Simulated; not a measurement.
# Ca2Cl2 at 12 levels of theory: results, times and hardware

Ca2Cl2 has 4 atoms, and is taken here with a charge of +1 and with spin multiplicity 4, which need not be its ground state. A run at the CCSD(T)/def2-TZVPP level (156 basis functions) needed 35 s, on 4 threads of an Arm Neoverse V1, building on an earlier run. Every run below took under a minute.

Neighbour distances: Ca–Cl 2.82 Å. Single points, run with an electronic-structure code. Settings: unrestricted; no search from other starts. Each run used 4 threads of an Arm Neoverse V1.

| Method | Basis | Energy (hartree) | Correlation energy (hartree) | Wall time | Notes |
| --- | --- | --- | --- | --- | --- |
| PBE-D4 | def2-TZVP (146 functions) | −2274.61514 | – | 2.9 s | started from an earlier run |
| revPBE-D4 | def2-TZVP (146 functions) | −2275.06553 | – | 2.9 s | started from an earlier run |
| B97M-V | def2-TZVP (146 functions) | −2274.84683 | – | 13 s | started from an earlier run |
| r²SCAN-D4 | def2-TZVP (146 functions) | −2275.29891 | – | 9.0 s | started from an earlier run |
| HF | STO-3G (44 functions) | −2249.10121 | – | 0.20 s |  |
| BHLYP-D4 | def2-TZVP (146 functions) | −2275.46278 | – | 4.7 s | started from an earlier run |
| PBE0-D4 | def2-TZVP (146 functions) | −2274.77675 | – | 4.7 s | started from an earlier run |
| ωB97X-V | def2-TZVP (146 functions) | −2275.10062 | – | 14 s | started from an earlier run |
| B2PLYP | def2-TZVP (146 functions) | −2274.87236 | – | 6.0 s | 20 frozen orbitals; started from an earlier run |
| MP2 | def2-TZVP (146 functions) | −2273.17114 | −0.73997 | 2.6 s | 20 frozen orbitals; started from an earlier run |
| RPA@PBE | def2-TZVP (146 functions) | −2273.60681 | −1.22929 | 4.3 s | 20 frozen orbitals; started from an earlier run |
| CCSD(T) | def2-TZVPP (156 functions) | −2273.26854 | −0.83721 | 35 s | 20 frozen orbitals; started from an earlier run |

No ratio to PBE-D4/def2-TZVP is drawn for the higher levels, because of different settings or a start from an earlier run.

The CCSD(T)/def2-TZVPP run was launched with `dft run in.yaml --threads 4 --pin off --events-out ev --progress --plain --max-ram 3916MiB`.

Each time is the wall time of a single run on a host shared with other jobs, which makes it rough. The times of the program are those of a development build of December 2026. Results belong to these settings; their convergence is not shown here.
